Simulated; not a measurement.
# How long does CCSD(T) take for CHBO?

CHBO (SMILES B1=CO1) has 4 atoms, and is taken here as neutral and with spin multiplicity 1. A run at the CCSD(T)/def2-TZVPP level (107 basis functions) needed 3.4 s, on 2 threads of an Arm Neoverse V2. Every run below took under ten seconds.

Neighbour distances: C–O 1.25 Å, B–O 1.58 Å, B–C 1.59 Å, C–H 1.09 Å. Single points, run with an electronic-structure code. Settings: def2-TZVPP (107 functions). Hardware for each run: 2 threads of an Arm Neoverse V2.

| Method | Energy (hartree) | Correlation energy (hartree) | HOMO–LUMO gap (eV) | Wall time | Notes |
| --- | --- | --- | --- | --- | --- |
| PBE-D4 | −138.50137 | – | – | 0.65 s |  |
| r²SCAN-D4 | −138.58619 | – | – | 1.5 s |  |
| B3LYP-D4 | −138.67408 | – | – | 0.70 s |  |
| PBE0-D4 | −138.50221 | – | 2.92 | 0.65 s |  |
| ωB97M-V | −138.62928 | – | – | 2.0 s |  |
| CCSD(T) | −138.39122 | −0.49771 | – | 3.4 s | 3 frozen orbitals |

At the same numerical settings on the same kind of machine, ωB97M-V took about 1.4 times as long as r²SCAN-D4, and CCSD(T) about 2.2 times. No ratio to r²SCAN-D4 is drawn for B3LYP-D4 or PBE0-D4, because of a very short run.

The CCSD(T) run was launched with `dft run in.yaml --threads 2 --pin off --events-out ev --progress --plain --max-ram 4352MiB`.

Times are wall-clock times, each measured once on a host shared with other jobs, which makes it rough. The times of the program are those of a development build of December 2026. Unless noted, its times include a search for a lower state from other starts. Results belong to these settings; their convergence is not shown here.
